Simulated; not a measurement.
# GaAlSb2 at 4 levels of theory: results, times and hardware

The system is a crystal of composition GaAlSb2. A run at the HSE06 level (8 atoms, 4×2×2 k mesh) finished in 2.5 min, on 4 threads of an Arm Neoverse V1. Every run below took under five minutes.

Cell: 8 atoms, space group Pmn2_1, edges of 4.357, 8.708 and 6.149 Å, angles of 90°, 29.16 Å³ per atom. Single points with forces, stress and bands on a path, run with an electronic-structure code. Settings: no spin polarisation. Each one ran with 4 threads of an Arm Neoverse V1.

| Method | Basis | k mesh | Gap (eV) | Pressure (GPa) | Largest force (eV/Å) | Wall time | Notes |
| --- | --- | --- | --- | --- | --- | --- | --- |
| PBE | PAW, 420 eV | 6×4×4 | 0.66 | 1.5 | 0.056 | 35 s |  |
| r²SCAN | PAW, 500 eV | 6×4×4 | 1.04 | 0.0 | 0.000 | 30 s | also fields on a grid |
| HSE06 | PAW, 420 eV | 4×2×2 | 1.36 | 0.0 | 0.033 | 2.5 min |  |
| PBE0 | PAW, 420 eV | 4×2×2 | 1.97 | −0.1 | 0.025 | 2.7 min | also fields on a grid |

No ratio to PBE is drawn for r²SCAN, HSE06 or PBE0, since the runs differ in settings.

Starting cell: 8 atoms, space group Pmn2_1, edges of 4.402, 8.796 and 6.209 Å, angles of 90°, 30.05 Å³ per atom. Relaxation of cell and atoms, run with an electronic-structure code. Settings: plane waves to 500 eV with PAW; a 6×4×4 k mesh; no spin polarisation. r²SCAN took 2.0 min on 4 threads of an Arm Neoverse V1. Result: relaxed volume 29.16 Å³/atom, gap 1.04 eV.

The HSE06 run was launched with `dft run input.yaml --threads 4 --pin off --max-ram 6451MiB --backend cpu --events-out ev --progress --plain --runs-dir out`.

Each time is the wall time of a single run on a shared host, where other jobs can slow it. The times of the program are those of a development build of December 2026. Gaps are read on the k mesh, which can miss the band edges. Results belong to these settings; their convergence is not shown here.
